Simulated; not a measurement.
# The cost of calculations on Al2SiH4ClF

Al2SiH4ClF has 9 atoms, and is taken here as neutral and with spin multiplicity 1. A run at the r²SCAN-D4/def2-SVP level (106 basis functions) finished in 2.3 s, on 1 thread of an Intel Xeon 6975P-C (Granite Rapids).

Neighbour distances include: Al–Cl 2.02 Å, Al–Si 2.46 to 2.57 Å, Al–Al 2.65 Å, Al–F 1.65 Å. Single points, computed with an electronic-structure code. Hardware for each run: 1 thread of an Intel Xeon 6975P-C (Granite Rapids).
- r²SCAN-D4 (def2-SVP, 106 functions; no search from other starts): 2.3 s; energy −1336.22846 hartree, HOMO–LUMO gap 2.42 eV
- HF (STO-3G, 45 functions): 0.28 s; energy −1318.54299 hartree

No cost ratio is given, since the runs differ in settings.

The r²SCAN-D4/def2-SVP run was launched with `dft run input.yaml --threads 1 --pin off --max-ram 2610MiB --events-out events.jsonl --progress --plain --runs-dir runs`.

Each time is the wall time of a single run on a shared host, where other jobs can slow it. The times of the program are those of a development build of December 2026. Unless noted, its times include a search for a lower state from other starts. The results hold for the settings shown, and need not be converged.
